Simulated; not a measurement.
# How long does r²SCAN take for CH4CuNO?

CH4CuNO (SMILES N=C[OH+][CuH-]) has 8 atoms, and is taken here as neutral and with spin multiplicity 1. A run at the r²SCAN-D4/def2-SVP level (93 basis functions) finished in 1.7 s, on 2 threads of an Arm Neoverse V2. Every run below took under ten seconds.

Neighbour distances include: Cu–O 1.96 Å, C–O 1.38 Å, C–N 1.24 Å, Cu–H 1.43 Å. Single points, computed with an electronic-structure code. Hardware for each run: 2 threads of an Arm Neoverse V2.

| Method | Basis | Energy (hartree) | Wall time | Notes |
| --- | --- | --- | --- | --- |
| r²SCAN-D4 | def2-SVP (93 functions) | −1810.49764 | 1.7 s | no search from other starts |
| HF | STO-3G (37 functions) | −1787.44440 | 1.1 s |  |

No ratio is drawn from the two times, since the runs differ in settings.

The r²SCAN-D4/def2-SVP run was launched with `dft run input.yaml --threads 2 --pin off --max-ram 4350MiB --events-out events.jsonl --progress --plain --runs-dir runs`.

Each time is the wall time of a single run on a host shared with other jobs, which makes it rough. The times of the program are those of a development build of December 2026. Unless noted, its times include a search for a lower state from other starts. Results belong to these settings; their convergence is not shown here.
